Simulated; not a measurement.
# What RPBE and r²SCAN cost for RbEuS2

The system is a crystal of composition RbEuS2. A relaxation at fixed volume at the r²SCAN+U level (4 atoms, 6×6×6 k mesh) took 41 s, on 4 threads of an Arm Neoverse V1, building on an earlier run.

Starting cell: 4 atoms, space group R-3m, edges of 7.849 Å, angles of 30.8°, 28.12 Å³ per atom. Relaxations at fixed volume, run with an electronic-structure code. Further output: populations. Settings: a 6×6×6 k mesh; spin-polarised; started from an earlier run. Each run used 4 threads of an Arm Neoverse V1.

| Method | Basis | Gap (eV) | Net moment (μB) | Wall time | Notes |
| --- | --- | --- | --- | --- | --- |
| RPBE-D4+U | PAW, 420 eV | 0.01 | 6.00 | 19 s | U = 6 eV on Eu |
| r²SCAN+U | PAW, 500 eV | 0.12 | 6.00 | 41 s | U = 4 eV on Eu |

No ratio is drawn from the two times, since the runs differ in settings.

The r²SCAN+U run was launched with `dft run input.yaml --threads 4 --pin off --max-ram 6144MiB --backend cpu --events-out ev --progress --plain --runs-dir out`.

Each time is the wall time of a single run on a host shared with other jobs, which makes it rough. The times of the program are those of a development build of December 2026. Gaps are read on the k mesh, which can miss the band edges. The results hold for the settings shown, and need not be converged.
